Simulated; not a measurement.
CH2ClFGaTe at 3 levels of theory: results, times and hardware

CH2ClFGaTe has 7 atoms, and is taken here with a charge of +1 and with spin multiplicity 1. A run at the CCSD(T)/def2-SVP level (114 basis functions) needed 24 s, on 2 threads of an Arm Neoverse V1. Every run below took under a minute.

Neighbour distances include: Ga–Te 2.47 Å, C–Te 2.20 Å, Ga–Cl 2.07 Å, Ga–F 2.15 Å. Single points, computed with an electronic-structure code. Settings: core potential. Hardware for each run: 2 threads of an Arm Neoverse V1.

Method   Basis                       Energy (hartree)  Correlation energy (hartree)  HOMO–LUMO gap (eV)  Wall time  Notes
PBE0     def2-TZVPD (254 functions)  −2791.56822       –                             4.39                23 s       also forces
MP2      def2-TZVPP (230 functions)  −2789.37311       −1.26086                      –                   9.9 s      20 frozen orbitals
CCSD(T)  def2-SVP (114 functions)    −2788.33287       −0.81008                      –                   24 s       20 frozen orbitals

No ratio to PBE0/def2-TZVPD is drawn for MP2/def2-TZVPP or CCSD(T)/def2-SVP, since the runs differ in settings.

The CCSD(T)/def2-SVP run was launched with:
    dft run input.yaml --threads 2 --pin off --max-ram 4350MiB --events-out events.jsonl --progress --plain --runs-dir runs

Each time is the wall time of a single run on a host shared with other jobs, which makes it rough. The program was a development build of December 2026, and later builds may differ in speed. Unless noted, its times include a search for a lower state from other starts. The results hold for the settings shown, and need not be converged.
